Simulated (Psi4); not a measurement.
The cost of calculations on C2H4P

C2H4P (SMILES C1=C[PH2+]1) has 7 atoms, and is taken here with a charge of +1 and with spin multiplicity 1. A run at the MP2/aug-cc-pVDZ level (109 basis functions) finished in 8.4 s in Psi4, on 1 thread of an Intel Xeon 6975P-C (Granite Rapids). Every run below took under five minutes.

Neighbour distances: C–P 1.78 Å, C–C 1.33 Å, P–H 1.38 Å, C–H 1.07 Å. Single points, computed with Psi4 1.11.

Method   Basis                        Energy (hartree)  Correlation energy (hartree)  HOMO–LUMO gap (eV)  Wall time  Hardware                                               Notes
M06-L    aug-cc-pVDZ (109 functions)  −419.60327        –                             6.62                94 s       1 thread, Intel Xeon Platinum 8259CL (Cascade Lake)    also forces
HF       aug-cc-pVDZ (109 functions)  −418.46640        –                             14.42               12 s       1 thread, Intel Xeon 6975P-C (Granite Rapids)          also forces
B3LYP    aug-cc-pVDZ (109 functions)  −419.62251        –                             7.85                56 s       1 thread, Intel Xeon Platinum 8259CL (Cascade Lake)    also forces
PBE0     pcseg-2 (150 functions)      −419.42361        –                             8.43                86 s       1 thread, Intel Xeon Platinum 8488C (Sapphire Rapids)  also forces
ωB97M-V  aug-cc-pVDZ (109 functions)  −419.54146        –                             12.76               89 s       1 thread, Intel Xeon 6975P-C (Granite Rapids)
B2PLYP   aug-cc-pVDZ (109 functions)  −419.38611        –                             –                   17 s       1 thread, Intel Xeon 6975P-C (Granite Rapids)          7 frozen orbitals; density fitting for correlation
MP2      aug-cc-pVDZ (109 functions)  −418.84788        −0.38148                      –                   8.4 s      1 thread, Intel Xeon 6975P-C (Granite Rapids)          7 frozen orbitals

No ratio to M06-L/aug-cc-pVDZ is drawn for the higher levels, since the runs differ in hardware or settings.

The MP2/aug-cc-pVDZ run was launched with:
    psi4 -i job.in -o job.out -n 1

Each time is the wall time of a single run on a host shared with other jobs, which makes it rough. Results belong to these settings; their convergence is not shown here.
